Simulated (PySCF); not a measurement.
# The cost of calculations on C3H6AlNO2

C3H6AlNO2 (SMILES O=COCC#[N+][AlH3-]) has 13 atoms, and is taken here as neutral and with spin multiplicity 1. An NMR calculation at the PBE0/pcSseg-1 level (156 basis functions) needed 14 s in PySCF, on 1 thread of an Arm Neoverse V2.

Neighbour distances include: Al–N 2.00 Å, C–O 1.19 to 1.43 Å, C–N 1.15 Å, C–C 1.44 Å. NMR calculations, computed with PySCF 2.14.0 (with in-house routines). Settings: density fitting. Each run used 1 thread of an Arm Neoverse V2.
- OPBE (6-31G, 79 functions; continuum solvent, acetonitrile; also field gradients and a triplet excitation): 7.8 s; mean C shielding 97.5 ppm, mean H shielding 27.42 ppm, HOMO–LUMO gap 4.73 eV
- PBE0 (pcSseg-1, 156 functions; continuum solvent, cyclohexane): 14 s; mean C shielding 71.6 ppm, mean H shielding 26.61 ppm, HOMO–LUMO gap 6.18 eV

No cost ratio is given, since the runs differ in settings.

Each time is the wall time of a single run on a host shared with other jobs, which makes it rough. The results hold for the settings shown, and need not be converged.
